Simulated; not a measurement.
# C2H8GeOSi: results and run times by method

C2H8GeOSi (SMILES [SiH3][C]1([GeH3])CO1) has 13 atoms, and is taken here as neutral and with spin multiplicity 1. A run at the CCSD(T)/def2-SVP level (132 basis functions) needed 38 s, on 2 threads of an AMD EPYC 7R43 (Zen 3).

Neighbour distances include: Ge–C 1.97 Å, Si–C 1.89 Å, C–O 1.40 to 1.44 Å, C–C 1.48 Å. Single points, computed with an electronic-structure code. Each run used 2 threads of an AMD EPYC 7R43 (Zen 3).
- MP2 (def2-TZVPP, 295 functions; 17 frozen orbitals): 18 s; energy −2520.51490 hartree, correlation energy −0.96052 hartree
- CCSD(T) (def2-SVP, 132 functions; 17 frozen orbitals): 38 s; energy −2519.87975 hartree, correlation energy −0.87182 hartree

No cost ratio is given, since the runs differ in settings.

Another geometry was used too. Neighbour distances include: Ge–C 1.97 Å, Si–C 1.89 Å, C–O 1.39 to 1.43 Å, C–C 1.46 Å. Single point, run with an electronic-structure code. Settings: def2-SVP (132 functions); no search from other starts. r²SCAN-D4 took 3.3 s on 2 threads of an AMD EPYC 7R43 (Zen 3). Result: energy −2522.08252 hartree, HOMO–LUMO gap 6.29 eV.

The CCSD(T)/def2-SVP run was launched with `dft run input.yaml --threads 2 --pin off --max-ram 5220MiB --events-out events.jsonl --progress --plain --runs-dir runs`.

Each time is the wall time of a single run on a host shared with other jobs, which makes it rough. The program was a development build of December 2026, and later builds may differ in speed. Unless noted, its times include a search for a lower state from other starts. Results belong to these settings; their convergence is not shown here.
